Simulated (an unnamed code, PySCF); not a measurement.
# Timings for C4H6O: CCSD(T) and more

C4H6O (SMILES CCC=C=O) has 11 atoms, and is taken here as neutral and with spin multiplicity 1. A run at the CCSD(T)/def2-SVP level (100 basis functions) needed 4.2 s in the unnamed code, on 4 threads of an Arm Neoverse V1.

Neighbour distances: C–O 1.17 Å, C–C 1.29 to 1.53 Å, C–H 1.08 to 1.09 Å. NMR calculations, run with PySCF 2.14.0 (with in-house routines). Settings: density fitting. Hardware for each run: 1 thread of an Arm Neoverse V2.
- BLYP (cc-pVTZ, 234 functions): mean C shielding 116.1 ppm, mean H shielding 30.12 ppm, HOMO–LUMO gap 3.45 eV
- PBE0 (pcSseg-1, 115 functions; also field gradients): mean C shielding 120.2 ppm, mean H shielding 29.97 ppm, HOMO–LUMO gap 5.80 eV

Another geometry was used too. Neighbour distances: C–O 1.17 Å, C–C 1.32 to 1.53 Å, C–H 1.10 to 1.11 Å. Single points, run with the unnamed code. Hardware for each run: 4 threads of an Arm Neoverse V1.
- MP2 (def2-TZVPP, 239 functions; 5 frozen orbitals): 2.6 s; energy −230.77128 hartree, correlation energy −0.88568 hartree
- CCSD(T) (def2-SVP, 100 functions; 5 frozen orbitals): 4.2 s; energy −230.41260 hartree, correlation energy −0.79113 hartree

No ratio is drawn from the two times, since the runs differ in settings.

Another geometry was used too. Neighbour distances: C–O 1.17 Å, C–C 1.29 to 1.52 Å, C–H 1.08 to 1.09 Å. Single point, computed with the unnamed code. Settings: def2-SVP (100 functions); no search from other starts. r²SCAN-D4 took 1.0 s on 4 threads of an Arm Neoverse V1. Result: energy −230.91968 hartree.

The CCSD(T)/def2-SVP run was launched with `dft run input.yaml --threads 4 --pin off --max-ram 8700MiB --events-out events.jsonl --progress --plain --runs-dir runs`.

Times are wall-clock times, each measured once on a shared host, where other jobs can slow it. The times of the unnamed code are those of a development build of December 2026. Unless noted, its times include a search for a lower state from other starts. Results belong to these settings; their convergence is not shown here.
